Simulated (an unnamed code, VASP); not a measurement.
# Timings for OsCo: PBE and r²SCAN

The system is a crystal of composition OsCo. A run at the r²SCAN level (2 atoms, 11×11×11 k mesh) took 61 s in VASP, with 1 MPI rank on an Intel Xeon 6975P-C (Granite Rapids).

Starting cell: 2 atoms, space group Pm-3m, edges of 2.933 Å, angles of 90°, 12.62 Å³ per atom. Relaxation of cell and atoms, computed with the unnamed code. Further output: populations. Settings: plane waves to 420 eV with PAW; an 18×18×18 k mesh; spin-polarised; PBE. Result: relaxed volume 12.64 Å³/atom, no gap, net moment 1.50 μB.

Another cell: 2 atoms, space group Pm-3m, edges of 3.058 Å, angles of 90°, 14.29 Å³ per atom. Single point with fields on a grid, run with VASP 6.6.1. Settings: plane waves to 660 eV with PAW (Co, Os); an 11×11×11 k mesh; no spin polarisation. r²SCAN took 61 s with 1 MPI rank on an Intel Xeon 6975P-C (Granite Rapids). Result: no gap, pressure −36.9 GPa.

The time of r²SCAN includes a first step with PBE, which took 15 s.

Each step of the r²SCAN run was launched with `mpirun -np 1 vasp_std > vasp.out`.

Each time is the wall time of a single run on a host shared with other jobs, which makes it rough. The results hold for the settings shown, and need not be converged.
